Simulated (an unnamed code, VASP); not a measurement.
# Pt2GeAs2 at 2 levels of theory: results, times and hardware

The system is a crystal of composition Pt2GeAs2. A relaxation of cell and atoms at the r²SCAN+rVV10 level (10 atoms, 6×6×6 k mesh) needed 93 s in the unnamed code, on 4 threads of an Arm Neoverse V2.

Starting cell: 10 atoms, space group I4_1/amd, edges of 7.551 Å, angles of 141.3°, 141.3° and 56°, 16.74 Å³ per atom. Relaxation of cell and atoms, run with the unnamed code. Settings: plane waves to 500 eV with PAW; a 6×6×6 k mesh; no spin polarisation. r²SCAN+rVV10 took 93 s on 4 threads of an Arm Neoverse V2. Result: relaxed volume 16.88 Å³/atom, no gap.

The cell is the same as at the start above. Single point with forces, stress and fields on a grid, run with VASP 6.6.1. Settings: plane waves to 520 eV with PAW (As, Ge_d, Pt); a 6×6×6 k mesh; no spin polarisation; PBEsol. Result: no gap, pressure 0.2 GPa.

The r²SCAN+rVV10 run was launched with `dft run input.yaml --threads 4 --pin off --max-ram 4608MiB --backend cpu --events-out ev --progress --plain --runs-dir out`.

Each time is the wall time of a single run on a shared host, where other jobs can slow it. The times of the unnamed code are those of a development build of December 2026. Results belong to these settings; their convergence is not shown here.
